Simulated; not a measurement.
# What LDA and CCSD(T) cost for C3H3FMgO2

C3H3FMgO2 (SMILES [F][Mg-]1[O]C=CC=[O+]1) has 10 atoms, and is taken here as neutral and with spin multiplicity 1. A run at the CCSD(T)/def2-TZVPP level (260 basis functions) took 7.3 min, on 4 threads of an Arm Neoverse V2.

Neighbour distances include: Mg–F 1.76 Å, Mg–O 1.93 Å, C–O 1.26 Å, C–C 1.39 Å. Single points, computed with an electronic-structure code. Each one ran with 4 threads of an Arm Neoverse V2.

| Method | Basis | Energy (hartree) | Correlation energy (hartree) | HOMO–LUMO gap (eV) | Dipole (D) | Wall time | Notes |
| --- | --- | --- | --- | --- | --- | --- | --- |
| LDA | def2-TZVPP (260 functions) | −563.08614 | – | 3.44 | – | 1.6 s |  |
| revPBE-D4 | def2-TZVPP (260 functions) | −566.65930 | – | 3.49 | – | 2.8 s |  |
| B97M-V | def2-TZVPP (260 functions) | −566.67367 | – | 3.90 | – | 13 s |  |
| r²SCAN-D4 | def2-TZVPP (260 functions) | −566.59380 | – | 3.82 | 5.20 | 6.5 s | also forces |
| HF | cc-pVTZ (256 functions) | −564.41891 | – | – | 5.86 | 4.2 s | also forces |
| CAM-B3LYP-D4 | def2-TZVPP (260 functions) | −566.67407 | – | 7.81 | – | 4.1 s |  |
| HSE06-D4 | def2-TZVPP (260 functions) | −566.27583 | – | 4.67 | – | 4.2 s |  |
| PBE0-D4 | def2-TZVPP (260 functions) | −566.29876 | – | 5.45 | – | 3.8 s |  |
| PBE-QIDH | def2-TZVPP (260 functions) | −566.20470 | – | – | – | 7.5 s | 7 frozen orbitals |
| MP2 | def2-QZVPP (495 functions) | −565.96661 | −1.51086 | – | – | 31 s | 7 frozen orbitals |
| RPA@PBE | def2-TZVPP (260 functions) | −566.45448 | −2.10710 | – | – | 8.0 s | 7 frozen orbitals |
| CCSD(T) | def2-TZVPP (260 functions) | −565.87308 | −1.44506 | – | – | 7.3 min | 7 frozen orbitals |

At the same numerical settings on the same kind of machine, PBE-QIDH/def2-TZVPP took about 4.7 times as long as LDA/def2-TZVPP, RPA@PBE/def2-TZVPP about 5.0 times and CCSD(T)/def2-TZVPP about 280 times. No ratio to LDA/def2-TZVPP is drawn for r²SCAN-D4/def2-TZVPP or MP2/def2-QZVPP, since the runs differ in settings.

The CCSD(T)/def2-TZVPP run was launched with `dft run in.yaml --threads 4 --pin off --events-out ev --progress --plain --max-ram 11315MiB`.

Times are wall-clock times, each measured once on a host shared with other jobs, which makes it rough. The times of the program are those of a development build of December 2026. Unless noted, its times include a search for a lower state from other starts. The results hold for the settings shown, and need not be converged.
